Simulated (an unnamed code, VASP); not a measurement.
# SnO: PBEsol and r²SCAN

The system is a crystal of composition SnO. A relaxation of cell and atoms at the r²SCAN+rVV10 level (8 atoms, 4×4×4 k mesh) needed 42 s in the unnamed code, on 2 threads of an AMD EPYC 7R13 (Zen 3).

Starting cell: 8 atoms, space group P2_13, edges of 5.182 Å, angles of 90°, 17.40 Å³ per atom. Relaxation of cell and atoms, run with the unnamed code. Settings: plane waves to 500 eV with PAW; a 4×4×4 k mesh; no spin polarisation. r²SCAN+rVV10 took 42 s on 2 threads of an AMD EPYC 7R13 (Zen 3). Result: relaxed volume 17.29 Å³/atom, gap 1.80 eV.

The cell is the same as at the start above. Single point with forces and stress, run with VASP 6.6.1. Settings: plane waves to 910 eV with PAW (O_h, Sn_d); a 4×4×4 k mesh; no spin polarisation; PBEsol. Result: gap 1.44 eV, pressure 0.0 GPa, largest force 0.042 eV/Å.

The r²SCAN+rVV10 run was launched with `dft run input.yaml --threads 2 --pin off --max-ram 20275MiB --backend cpu --events-out ev --progress --plain --runs-dir out`.

Each time is the wall time of a single run on a host shared with other jobs, which makes it rough. The unnamed code was a development build of December 2026, and later builds may differ in speed. Gaps are read on the k mesh, which can miss the band edges. Results belong to these settings; their convergence is not shown here.
